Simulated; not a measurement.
# What PBE and r²SCAN cost for Hg2Cd3S5

The system is a crystal of composition Hg2Cd3S5. A run at the r²SCAN level (10 atoms, 12×12×12 k mesh) needed 17 min, on 4 threads of an Intel Xeon at 2.5 GHz (Skylake/Cascade Lake).

Cell: 10 atoms, space group R3m, edges of 17.341 Å, angles of 13.9°, 26.36 Å³ per atom. Single points, run with an electronic-structure code. Settings: a 12×12×12 k mesh; no spin polarisation. Hardware for each run: 4 threads of an Intel Xeon at 2.5 GHz (Skylake/Cascade Lake).
- LDA (plane waves to 420 eV with PAW; also forces, stress, bands on a path, DOS, Bader charges, populations and fields on a grid): 11 min; no gap, pressure −4.9 GPa, largest force 0.028 eV/Å
- PBE (plane waves to 420 eV with PAW; started from an earlier run; also analysis of states): 2.6 min; gap 0.19 eV
- r²SCAN (plane waves to 500 eV with PAW; also forces, stress, bands on a path, DOS, Bader charges and populations): 17 min; gap 0.51 eV, pressure −1.5 GPa, largest force 0.015 eV/Å

No ratio to PBE is drawn for r²SCAN, since the runs differ in settings.

The r²SCAN run was launched with `dft run input.yaml --threads 4 --pin off --max-ram 8192MiB --backend cpu --events-out ev --progress --plain --runs-dir out`.

Each time is the wall time of a single run on a shared host, where other jobs can slow it. The times of the program are those of a development build of December 2026. Gaps are read on the k mesh, which can miss the band edges. The results hold for the settings shown, and need not be converged.
